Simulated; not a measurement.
# C3H8Cl3HfN at 7 levels of theory: results, times and hardware

C3H8Cl3HfN has 16 atoms, and is taken here with a charge of +1 and with spin multiplicity 2. A run at the MP2/def2-QZVPP level (759 basis functions) finished in 20 s, on one NVIDIA H100 GPU and 4 threads of an AMD EPYC 7R13 (Zen 3). Every run below took under a minute.

Neighbour distances include: Hf–Cl 2.34 to 2.35 Å, Hf–N 1.98 Å, Hf–C 2.88 Å, C–N 1.45 Å. Single points, run with an electronic-structure code. Settings: unrestricted; core potential. Each one ran with one NVIDIA H100 GPU and 4 threads of an AMD EPYC 7R13 (Zen 3).

| Method | Basis | Energy (hartree) | Correlation energy (hartree) | Wall time | Notes |
| --- | --- | --- | --- | --- | --- |
| PBE-D4 | def2-TZVPP (418 functions) | −1601.82476 | – | 20 s |  |
| r²SCAN-D4 | def2-TZVPP (418 functions) | −1602.42477 | – | 24 s |  |
| B3LYP-D4 | def2-TZVPP (418 functions) | −1602.67339 | – | 14 s |  |
| PBE0-D4 | def2-TZVPP (418 functions) | −1601.91916 | – | 13 s |  |
| ωB97M-V | def2-TZVPP (418 functions) | −1602.34335 | – | 40 s |  |
| B2PLYP | def2-TZVPP (418 functions) | −1601.93106 | – | 26 s | 19 frozen orbitals |
| MP2 | def2-TZVPP (418 functions) | −1600.37514 | −1.56988 | 9.5 s | 19 frozen orbitals |
| MP2 | def2-QZVPP (759 functions) | −1600.57254 | −1.72019 | 20 s | 19 frozen orbitals |

No ratio to PBE-D4/def2-TZVPP is drawn for the higher levels, because of different settings or searches for a lower state.

The MP2/def2-QZVPP run was launched with `dft run in.yaml --threads 4 --pin off --events-out ev --progress --plain --max-ram 66560MiB --backend cuda --devices 0, --max-vram 37GiB`.

Times are wall-clock times, each measured once on a host shared with other jobs, which makes it rough. Other jobs may have used the GPU too. The times of the program are those of a development build of December 2026. Unless noted, its times include a search for a lower state from other starts. The results hold for the settings shown, and need not be converged.
